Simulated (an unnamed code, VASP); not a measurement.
# ZrAg2: results and run times by method

The system is a crystal of composition ZrAg2. A relaxation of cell and atoms at the r²SCAN+rVV10 level (6 atoms, 6×6×6 k mesh) took 39 min in VASP, with 1 MPI rank on an Intel Xeon.

Starting cell: 6 atoms, space group Fd-3m, edges of 5.406 Å, angles of 120°, 120° and 90°, 18.63 Å³ per atom. Relaxation of cell and atoms, computed with VASP 6.6.1. Settings: plane waves to 550 eV with PAW (Ag, Zr_sv); a 6×6×6 k mesh; no spin polarisation. r²SCAN+rVV10 took 39 min with 1 MPI rank on an Intel Xeon. Result: relaxed volume 19.03 Å³/atom, no gap.

The time of r²SCAN+rVV10 includes a first relaxation with PBE, which took 11 min.

Starting cell: 6 atoms, space group P1, edges of 5.402, 5.483 and 5.471 Å, angles of 119.9°, 120.1° and 89.9°, 19.10 Å³ per atom. Relaxation of cell and atoms, run with the unnamed code. Further output: fields on a grid. Settings: plane waves to 420 eV with PAW; a 4×4×4 k mesh; no spin polarisation; PBEsol. Result: relaxed volume 18.67 Å³/atom, no gap.

Each step of the r²SCAN+rVV10 run was launched with `mpirun -np 1 vasp_std > vasp.out`.

Times are wall-clock times, each measured once on a shared host, where other jobs can slow it. The unnamed code was a development build of December 2026. Results belong to these settings; their convergence is not shown here.
